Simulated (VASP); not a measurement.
# CaMg at 4 levels of theory: results, times and hardware

The system is a crystal of composition CaMg. A run at the PBE0 level (2 atoms, 5×5×5 k mesh) took 7.3 min in VASP, with 1 MPI rank on an Intel Xeon. Every run below took under ten minutes.

Starting cell: 2 atoms, space group Fm-3m, edges of 4.561 Å, angles of 60°, 33.54 Å³ per atom. Relaxations of cell and atoms, run with VASP 6.6.1. Settings: plane waves to 600 eV with PAW (Ca_sv, Mg); no spin polarisation.
- PBEsol (6×6×6 mesh): 30 s with 1 MPI rank on an AMD EPYC (Zen 5); relaxed volume 34.76 Å³/atom, no gap
- r²SCAN (7×7×7 mesh): 2.9 min with 1 MPI rank on an Intel Xeon Platinum 8481C (Sapphire Rapids); relaxed volume 35.92 Å³/atom, no gap

No ratio is drawn from the two times, since the runs differ in hardware and settings. The time of r²SCAN includes a first step with PBE, which took 11 s.

Another cell: 2 atoms, space group Fm-3m, edges of 3.782 Å, angles of 60°, 19.12 Å³ per atom. Single points, computed with VASP 6.6.1. Settings: plane waves to 520 eV with PAW (Ca_sv, Mg); no spin polarisation.
- PBE (9×9×9 mesh; also fields on a grid): 8.5 s with 1 MPI rank on an Intel Xeon 6975P-C (Granite Rapids); no gap, pressure 35.2 GPa
- PBE0 (5×5×5 mesh): 7.3 min with 1 MPI rank on an Intel Xeon; no gap, pressure 37.2 GPa

No ratio is drawn from the two times, since the runs differ in hardware and settings. The time of PBE0 includes a first step with PBE, which took 4.4 s.

Each step of the PBE0 run was launched with `mpirun -np 1 vasp_std > vasp.out`.

Each time is the wall time of a single run on a host shared with other jobs, which makes it rough. Results belong to these settings; their convergence is not shown here.
